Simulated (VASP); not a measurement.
# What PBEsol and r²SCAN cost for YFeS2

The system is a crystal of composition YFeS2. A run at the r²SCAN+U level (8 atoms, 4×4×4 k mesh) needed 11 min in VASP, with 4 MPI ranks on an Intel Xeon Platinum 8559C (Emerald Rapids).

Starting cell: 8 atoms, space group I222, edges of 5.601, 6.483 and 7.064 Å, angles of 62.7°, 113.4° and 90°, 25.49 Å³ per atom. Relaxation of cell and atoms, computed with VASP 6.6.1. Settings: plane waves to 600 eV with PAW (Fe, S, Y_sv); a 4×4×4 k mesh; no spin polarisation. PBEsol took 42 min with 1 MPI rank on an Intel Xeon 6975P-C (Granite Rapids). Result: relaxed volume 21.69 Å³/atom, no gap.

Another cell: 8 atoms, space group I222, edges of 5.590, 6.470 and 7.050 Å, angles of 62.7°, 113.4° and 90°, 25.34 Å³ per atom. Single point with forces, stress and populations, run with VASP 6.6.1. Settings: plane waves to 660 eV with PAW (Fe, S, Y_sv); a 4×4×4 k mesh; spin-polarised. r²SCAN+U (U = 4 eV on Fe) took 11 min with 4 MPI ranks on an Intel Xeon Platinum 8559C (Emerald Rapids). Result: gap 0.45 eV, pressure 1.2 GPa, largest force 1.539 eV/Å, net moment 6.00 μB.

The forces show that the atoms are well away from equilibrium. The time of r²SCAN+U includes a first step with PBE, which took 4.5 min.

Each step of the r²SCAN+U run was launched with `mpirun -np 4 vasp_std > vasp.out`.

Times are wall-clock times, each measured once on a shared host, where other jobs can slow it. Gaps are read on the k mesh, which can miss the band edges. Results belong to these settings; their convergence is not shown here.
